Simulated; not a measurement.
# The cost of calculations on InAlNH3Cl

InAlNH3Cl has 7 atoms, and is taken here with a charge of −1 and with spin multiplicity 1. A run at the CCSD(T)/def2-SVPD level (127 basis functions) needed 7.2 s, on 2 threads of an Intel Xeon 6975P-C (Granite Rapids). Every run below took under ten seconds.

Neighbour distances include: In–Cl 2.63 Å, In–N 2.20 Å, Al–N 1.76 Å, Al–H 1.61 Å. Single points, computed with an electronic-structure code. Settings: core potential. Hardware for each run: 2 threads of an Intel Xeon 6975P-C (Granite Rapids).
- MP2 (def2-TZVPPD, 243 functions; 15 frozen orbitals): 6.0 s; energy −947.80284 hartree, correlation energy −0.78713 hartree
- CCSD(T) (def2-SVPD, 127 functions; 15 frozen orbitals): 7.2 s; energy −947.27495 hartree, correlation energy −0.55754 hartree

No ratio is drawn from the two times, since the runs differ in settings.

Another geometry was used too. Neighbour distances include: In–Cl 2.60 Å, In–N 2.38 Å, Al–N 1.74 Å, Al–H 1.58 Å. Single point, computed with an electronic-structure code. Settings: def2-SVPD (127 functions); no search from other starts; core potential. r²SCAN-D4 took 1.4 s on 2 threads of an Intel Xeon 6975P-C (Granite Rapids). Result: energy −949.19579 hartree, HOMO–LUMO gap 2.99 eV.

The CCSD(T)/def2-SVPD run was launched with `dft run input.yaml --threads 2 --pin off --max-ram 4350MiB --events-out events.jsonl --progress --plain --runs-dir runs`.

Each time is the wall time of a single run on a host shared with other jobs, which makes it rough. The program was a development build of December 2026, and later builds may differ in speed. Unless noted, its times include a search for a lower state from other starts. Results belong to these settings; their convergence is not shown here.
